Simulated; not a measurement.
# How long does r²SCAN take for Ag3Sn6I3?

The system is an interface cell of composition Ag3Sn6I3. A relaxation of the atoms and part of the cell at the r²SCAN level (12 atoms, 9×9×2 k mesh) needed 22 min, on 4 threads of an Arm Neoverse V2.

Starting cell: 12 atoms, edges of 4.643, 4.643 and 27.887 Å, angles of 90°, 60° and 120°. Relaxation of the atoms and part of the cell, run with an electronic-structure code. Further output: populations and fields on a grid. Settings: plane waves to 500 eV with PAW; a 9×9×2 k mesh; no spin polarisation. r²SCAN took 22 min on 4 threads of an Arm Neoverse V2. Result: no gap.

Another structure of this composition, at the start: 12 atoms, edges of 4.561, 4.561 and 27.586 Å, angles of 119.7°, 60.3° and 120°. Relaxation of the atoms and part of the cell, computed with an electronic-structure code. Further output: populations and fields on a grid. Settings: plane waves to 420 eV with PAW; a 9×9×2 k mesh; no spin polarisation. PBEsol took 18 min on 2 threads of an Intel Xeon Platinum 8259CL (Cascade Lake). Result: no gap.

The r²SCAN run was launched with `dft run input.yaml --threads 4 --pin off --max-ram 10240MiB --backend cpu --events-out ev --progress --plain --runs-dir out`.

Times are wall-clock times, each measured once on a shared host, where other jobs can slow it. The times of the program are those of a development build of December 2026. Results belong to these settings; their convergence is not shown here.
